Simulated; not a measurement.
# Timings for C4H5B: HF and r²SCAN

C4H5B (SMILES B1=CC=CC1) has 10 atoms, and is taken here as neutral and with spin multiplicity 1. A run at the r²SCAN-D4/def2-SVP level (95 basis functions) took 2.6 s, on 2 threads of an Intel Xeon at 2.5 GHz (Skylake/Cascade Lake). Every run below took under ten seconds.

Neighbour distances: C–C 1.34 to 1.51 Å, B–C 1.40 to 1.55 Å, C–H 1.07 to 1.09 Å. Single points, run with an electronic-structure code. Hardware for each run: 2 threads of an Intel Xeon at 2.5 GHz (Skylake/Cascade Lake).
- r²SCAN-D4 (def2-SVP, 95 functions; no search from other starts): 2.6 s; energy −179.91497 hartree
- HF (STO-3G, 30 functions): 0.39 s; energy −176.74076 hartree

No ratio is drawn from the two times, since the runs differ in settings.

The r²SCAN-D4/def2-SVP run was launched with `dft run input.yaml --threads 2 --pin off --max-ram 4350MiB --events-out events.jsonl --progress --plain --runs-dir runs`.

Times are wall-clock times, each measured once on a host shared with other jobs, which makes it rough. The program was a development build of December 2026, and later builds may differ in speed. Unless noted, its times include a search for a lower state from other starts. The results hold for the settings shown, and need not be converged.
